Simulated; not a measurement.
# What PBE and PBE0 cost for Mg6S5F2

Mg6S5F2 has 13 atoms, and is taken here as neutral and with spin multiplicity 3, which need not be its ground state. A run at the PBE0-D4/def2-SVP level (226 basis functions) finished in 2.0 min, on 4 threads of an Arm Neoverse V1. Every run below took under five minutes.

Neighbour distances: Mg–S 2.44 to 2.64 Å, Mg–Mg 2.99 to 3.27 Å, Mg–F 1.99 to 2.08 Å. Single points, computed with an electronic-structure code. Settings: def2-SVP (226 functions); unrestricted; no search from other starts. Each one ran with 4 threads of an Arm Neoverse V1.

| Method | Energy (hartree) | Wall time | Notes |
| --- | --- | --- | --- |
| PBE-D4 | −3388.89297 | 26 s | started from an earlier run |
| PBE0-D4 | −3389.15547 | 2.0 min |  |

No cost ratio is given, since the runs differ in settings.

The PBE0-D4 run was launched with `dft run in.yaml --threads 4 --pin off --events-out ev --progress --plain --max-ram 6963MiB`.

Each time is the wall time of a single run on a shared host, where other jobs can slow it. The program was a development build of December 2026, and later builds may differ in speed. The results hold for the settings shown, and need not be converged.
